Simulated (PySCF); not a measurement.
Timings for C2N2O2Re: PBE, CAM-B3LYP and more

C2N2O2Re has 7 atoms, and is taken here with a charge of +1 and with spin multiplicity 1. A run at the CAM-B3LYP level (116 basis functions) took 8.0 s in PySCF, on 2 threads of an Arm Neoverse V1, building on an earlier run. Every run below took under a minute.

Neighbour distances: Re–O 1.66 Å, Re–C 2.00 Å, C–N 1.17 Å. Single points with forces, run with PySCF 2.14.0. Settings: Re def2-SVP with ECP60, O def2-SVP, C def2-SVP, N def2-SVP (116 functions); density fitting; started from an earlier run. Each run used 2 threads of an Arm Neoverse V1.

Method     Energy (hartree)  HOMO–LUMO gap (eV)  Wall time
PBE        −413.55867        2.57                7.3 s
M06-L      −413.84216        2.87                9.6 s
TPSS       −413.92351        2.79                10 s
CAM-B3LYP  −413.60958        6.81                8.0 s

No ratio to PBE is drawn for M06-L, TPSS or CAM-B3LYP, because of a start from an earlier run.

The CAM-B3LYP run was launched with:
    OMP_NUM_THREADS=2 python run.py

Each time is the wall time of a single run on a shared host, where other jobs can slow it. The results hold for the settings shown, and need not be converged.
